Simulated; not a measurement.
# NbI5: results and run times by method

The system is a periodic cell of composition NbI5. A run at the r²SCAN+rVV10 level (6 atoms, 6×6×6 k mesh) needed 4.7 min, on 2 threads of an Arm Neoverse V1.

Starting cell: 6 atoms, space group P1, edges of 6.478, 6.442 and 6.440 Å, angles of 59.3°, 60° and 59.7°, 31.43 Å³ per atom. Relaxation of cell and atoms, computed with an electronic-structure code. Further output: fields on a grid. Settings: plane waves to 420 eV with PAW; a 4×4×4 k mesh; no spin polarisation. PBEsol took 19 min on 2 threads of an Arm Neoverse V1. Result: relaxed volume 45.04 Å³/atom, gap 0.70 eV.

Another cell: 6 atoms, space group F-43m, edges of 6.643 Å, angles of 60°, 34.55 Å³ per atom. Single point with forces, stress and bands on a path, run with an electronic-structure code. Settings: plane waves to 500 eV with PAW; a 6×6×6 k mesh; no spin polarisation. r²SCAN+rVV10 took 4.7 min on 2 threads of an Arm Neoverse V1. Result: no gap, pressure 0.0 GPa, largest force 0.007 eV/Å.

The r²SCAN+rVV10 run was launched with `dft run input.yaml --threads 2 --pin off --max-ram 2211MiB --backend cpu --events-out ev --progress --plain --runs-dir out`.

Each time is the wall time of a single run on a host shared with other jobs, which makes it rough. The program was a development build of December 2026, and later builds may differ in speed. Gaps are read on the k mesh, which can miss the band edges. The results hold for the settings shown, and need not be converged.
